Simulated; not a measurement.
What r²SCAN and PBE0 cost for C4H2ClN3

C4H2ClN3 (SMILES N#Cc1c[nH]nc1Cl) has 10 atoms, and is taken here as neutral and with spin multiplicity 3, which need not be its ground state. A run at the PBE0/def2-SVPD level (183 basis functions) needed 41 s, on 2 threads of an Arm Neoverse V1.

Neighbour distances include: C–Cl 1.72 Å, N–N 1.34 Å, C–N 1.16 to 1.35 Å, C–C 1.39 to 1.43 Å. Single point, computed with an electronic-structure code. Settings: def2-SVPD (183 functions); unrestricted. PBE0 took 41 s on 2 threads of an Arm Neoverse V1. Result: energy −777.01285 hartree.

Another geometry was used too. Neighbour distances include: C–Cl 1.69 Å, N–N 1.33 Å, C–N 1.15 to 1.34 Å, C–C 1.39 to 1.42 Å. Single point, computed with an electronic-structure code. Settings: def2-SVP (126 functions); unrestricted; no search from other starts. r²SCAN-D4 took 9.9 s on 2 threads of an Arm Neoverse V1. Result: energy −777.29746 hartree.

The PBE0/def2-SVPD run was launched with:
    dft run input.yaml --threads 2 --pin off --max-ram 5220MiB --events-out events.jsonl --progress --plain --runs-dir runs

Times are wall-clock times, each measured once on a host shared with other jobs, which makes it rough. The program was a development build of December 2026, and later builds may differ in speed. Unless noted, its times include a search for a lower state from other starts. The results hold for the settings shown, and need not be converged.
